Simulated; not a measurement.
# Timings for CuB64P64: r²SCAN and HSE06

The system is a supercell of composition CuB64P64. A run at the HSE06 level (129 atoms, 1×1×1 shifted k mesh) needed 57 s, on one NVIDIA H100 GPU and 4 threads of an AMD EPYC 7R13 (Zen 3). Every run below took under a minute.

Cell: 129 atoms, edges of 12.864 Å, angles of 60°, 11.67 Å³ per atom. Single points with forces, computed with an electronic-structure code. Settings: a 1×1×1 shifted k mesh; spin-polarised; total moment held. Each one ran with one NVIDIA H100 GPU and 4 threads of an AMD EPYC 7R13 (Zen 3).

| Method | Basis | Gap (eV) | Largest force (eV/Å) | Net moment (μB) | Wall time |
| --- | --- | --- | --- | --- | --- |
| r²SCAN | PAW (an earlier set), 500 eV | 0.07 | 0.097 | 1.00 | 6.9 s |
| HSE06 | PAW (an earlier set), 420 eV | – | 0.058 | – | 57 s |

No ratio is drawn from the two times, since the runs differ in settings. At one k point in this cell, the results of HSE06 may be off.

Each time is the wall time of a single run on a shared host, where other jobs can slow it. Other jobs may have used the GPU too. The program was a development build of December 2026, and later builds may differ in speed. With spin, its times can include a search for a lower state. Gaps lie between the cell's highest filled and lowest empty level on the k mesh. The results hold for the settings shown, and need not be converged.
